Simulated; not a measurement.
# The cost of calculations on C3H4FNSi

C3H4FNSi has 10 atoms, and is taken here with a charge of −1 and with spin multiplicity 2. A run at the r²SCAN/aug-cc-pVTZ level (372 basis functions) took 3.3 min, on 4 threads of an Arm Neoverse V2. Every run below took under five minutes.

Neighbour distances include: Si–F 1.59 Å, Si–C 1.84 to 1.85 Å, C–N 1.15 Å, C–C 1.33 Å. Single points with forces, computed with an electronic-structure code. Settings: unrestricted. Each run used 4 threads of an Arm Neoverse V2.

| Method | Basis | Energy (hartree) | Wall time | Notes |
| --- | --- | --- | --- | --- |
| SVWN5 | def2-SVPD (159 functions) | −557.24313 | 7.5 s |  |
| r²SCAN | aug-cc-pVTZ (372 functions) | −560.79280 | 3.3 min |  |
| PBE0-DH | def2-SVP (108 functions) | −560.03370 | 12 s | 10 frozen orbitals |

No ratio to SVWN5/def2-SVPD is drawn for r²SCAN/aug-cc-pVTZ or PBE0-DH/def2-SVP, since the runs differ in settings.

The r²SCAN/aug-cc-pVTZ run was launched with `dft run in.yaml --threads 4 --pin off --events-out ev --progress --plain --max-ram 10444MiB`.

Times are wall-clock times, each measured once on a host shared with other jobs, which makes it rough. The times of the program are those of a development build of December 2026. Unless noted, its times include a search for a lower state from other starts. Results belong to these settings; their convergence is not shown here.
